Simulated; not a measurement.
# Timings for C5H6OS: r²SCAN, CCSD(T) and more

C5H6OS (SMILES Cc1sccc1O) has 13 atoms, and is taken here as neutral and with spin multiplicity 1. A run at the CCSD(T)/def2-SVP level (132 basis functions) took 27 s, on 2 threads of an Arm Neoverse V2. Every run below took under a minute.

Neighbour distances include: C–S 1.73 to 1.75 Å, C–O 1.36 Å, C–C 1.37 to 1.50 Å, O–H 0.97 Å. Single points, run with an electronic-structure code. Each one ran with 2 threads of an Arm Neoverse V2.
- MP2 (def2-TZVPP, 312 functions; 11 frozen orbitals): 11 s; energy −666.54006 hartree, correlation energy −1.22255 hartree
- CCSD(T) (def2-SVP, 132 functions; 11 frozen orbitals): 27 s; energy −665.94252 hartree, correlation energy −1.07066 hartree

No cost ratio is given, since the runs differ in settings.

Another geometry was used too. Neighbour distances include: C–S 1.72 to 1.73 Å, C–O 1.36 Å, C–C 1.35 to 1.49 Å, O–H 0.96 Å. Single point, run with an electronic-structure code. Settings: def2-SVP (132 functions); no search from other starts. r²SCAN-D4 took 2.6 s on 2 threads of an Arm Neoverse V2. Result: energy −667.04496 hartree, HOMO–LUMO gap 4.40 eV.

The CCSD(T)/def2-SVP run was launched with `dft run input.yaml --threads 2 --pin off --max-ram 5220MiB --events-out events.jsonl --progress --plain --runs-dir runs`.

Each time is the wall time of a single run on a host shared with other jobs, which makes it rough. The times of the program are those of a development build of December 2026. Unless noted, its times include a search for a lower state from other starts. The results hold for the settings shown, and need not be converged.
